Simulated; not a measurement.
# MgY2: results and run times by method

The system is a crystal of composition MgY2. A relaxation of cell and atoms at the r²SCAN level (6 atoms, 8×8×8 k mesh) took 12 min, on 1 thread of an Arm Neoverse V2.

Starting cell: 6 atoms, space group C2/c, edges of 6.016, 6.016 and 6.673 Å, angles of 118°, 118° and 60.2°, 29.32 Å³ per atom. Relaxations of cell and atoms, computed with an electronic-structure code. Settings: an 8×8×8 k mesh; no spin polarisation.

| Method | Basis | Relaxed volume (Å³/atom) | Gap (eV) | Wall time | Hardware |
| --- | --- | --- | --- | --- | --- |
| PBE | PAW, 420 eV | 29.27 | none | 3.4 min | 1 thread, AMD EPYC 7B13 (Zen 3) |
| r²SCAN | PAW, 500 eV | 29.51 | none | 12 min | 1 thread, Arm Neoverse V2 |

No cost ratio is given, since the runs differ in hardware and settings.

The r²SCAN run was launched with `dft run input.yaml --threads 1 --pin off --max-ram 3072MiB --backend cpu --events-out ev --progress --plain --runs-dir out`.

Each time is the wall time of a single run on a host shared with other jobs, which makes it rough. The times of the program are those of a development build of December 2026. Results belong to these settings; their convergence is not shown here.
